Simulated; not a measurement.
# How long does B3LYP take for C6H4O2?

C6H4O2 (SMILES O=C1C=CC(=O)C=C1) has 12 atoms, and is taken here as neutral and with spin multiplicity 3, which need not be its ground state. A run at the B3LYP/6-31G* level (128 basis functions) needed 29 s, on 1 thread of an AMD EPYC 9R45 (Zen 5). Every run below took under a minute.

Neighbour distances: C–O 1.21 Å, C–C 1.33 to 1.48 Å, C–H 1.08 Å. Single points, computed with an electronic-structure code. Settings: unrestricted. Each run used 1 thread of an AMD EPYC 9R45 (Zen 5).

| Method | Basis | Energy (hartree) | Wall time |
| --- | --- | --- | --- |
| HF | 3-21G (80 functions) | −377.06037 | 8.7 s |
| B3LYP | 6-31G* (128 functions) | −381.37185 | 29 s |

No cost ratio is given, since the runs differ in settings. ⟨S²⟩ of the unrestricted determinant reaches 2.49, against 2.00 for a pure spin state.

The B3LYP/6-31G* run was launched with `dft run in.yaml --threads 1 --pin off --max-ram 3480MiB --events-out events.jsonl --progress --plain --runs-dir runs`.

Each time is the wall time of a single run on a host shared with other jobs, which makes it rough. The program was a development build of December 2026, and later builds may differ in speed. Unless noted, its times include a search for a lower state from other starts. The results hold for the settings shown, and need not be converged.
